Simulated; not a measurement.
# Timings for C5H7F: PBE, CCSD(T) and more

C5H7F (SMILES CC1=C(F)CC1) has 13 atoms, and is taken here as neutral and with spin multiplicity 1. A run at the CCSD(T)/def2-TZVPP level (284 basis functions) needed 5.1 min, on 4 threads of an Arm Neoverse V1.

Neighbour distances: C–F 1.33 Å, C–C 1.33 to 1.56 Å, C–H 1.09 Å. Single points, run with an electronic-structure code. Each one ran with 4 threads of an Arm Neoverse V1.

| Method | Basis | Energy (hartree) | Correlation energy (hartree) | HOMO–LUMO gap (eV) | Dipole (D) | Wall time | Notes |
| --- | --- | --- | --- | --- | --- | --- | --- |
| PBE-D4 | def2-TZVPP (284 functions) | −294.30587 | – | 5.49 | 1.40 | 2.9 s | also forces |
| r²SCAN-D4 | def2-TZVPP (284 functions) | −294.49328 | – | 5.93 | 1.47 | 5.5 s | also forces |
| PBE0-D4 | def2-TZVPP (284 functions) | −294.33005 | – | 7.70 | – | 3.1 s |  |
| ωB97M-V | def2-TZVPP (284 functions) | −294.53409 | – | 11.66 | 1.51 | 13 s | also forces |
| ωB97X-V | def2-TZVPP (284 functions) | −294.56555 | – | 12.19 | – | 9.0 s |  |
| B2PLYP | def2-TZVPP (284 functions) | −294.41652 | – | – | – | 6.5 s | 6 frozen orbitals |
| MP2 | def2-QZVPP (552 functions) | −294.07383 | −1.14674 | – | – | 31 s | 6 frozen orbitals |
| CCSD(T) | def2-TZVPP (284 functions) | −294.06900 | −1.15482 | – | – | 5.1 min | 6 frozen orbitals |

With matching settings and hardware, r²SCAN-D4/def2-TZVPP took about 1.9 times as long as PBE-D4/def2-TZVPP, and ωB97M-V/def2-TZVPP about 4.3 times. No ratio to PBE-D4/def2-TZVPP is drawn for the other higher levels, since the runs differ in settings.

The CCSD(T)/def2-TZVPP run was launched with `dft run in.yaml --threads 4 --pin off --events-out ev --progress --plain --max-ram 10444MiB`.

Each time is the wall time of a single run on a shared host, where other jobs can slow it. The program was a development build of December 2026, and later builds may differ in speed. Unless noted, its times include a search for a lower state from other starts. The results hold for the settings shown, and need not be converged.
